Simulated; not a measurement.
# Timings for Si2NH6: PBE, CCSD(T) and more

Si2NH6 has 9 atoms, and is taken here with a charge of −1 and with spin multiplicity 1. A run at the CCSD(T)/def2-TZVPPD level (235 basis functions) finished in 59 s, on 2 threads of an Intel Xeon Platinum 8488C (Sapphire Rapids). Every run below took under five minutes.

Neighbour distances: Si–N 1.63 Å, Si–H 1.49 to 1.73 Å, N–H 1.01 Å. Single points, computed with an electronic-structure code. Settings: def2-TZVPPD (235 functions). Hardware for each run: 2 threads of an Intel Xeon Platinum 8488C (Sapphire Rapids).
- PBE-D4: 1.9 s; energy −637.00401 hartree
- r²SCAN-D4: 3.4 s; energy −637.28282 hartree
- B3LYP-D4: 2.6 s; energy −637.43407 hartree
- PBE0-D4: 2.8 s; energy −637.05745 hartree, HOMO–LUMO gap 4.62 eV
- ωB97M-V: 8.0 s; energy −637.28658 hartree
- CCSD(T) (11 frozen orbitals): 59 s; energy −636.36354 hartree, correlation energy −0.56963 hartree

With matching settings and hardware, r²SCAN-D4 took about 1.8 times as long as PBE-D4, ωB97M-V about 4.2 times and CCSD(T) about 31 times.

The CCSD(T) run was launched with `dft run in.yaml --threads 2 --pin off --events-out ev --progress --plain --max-ram 4352MiB`.

Each time is the wall time of a single run on a shared host, where other jobs can slow it. The program was a development build of December 2026, and later builds may differ in speed. Unless noted, its times include a search for a lower state from other starts. Results belong to these settings; their convergence is not shown here.
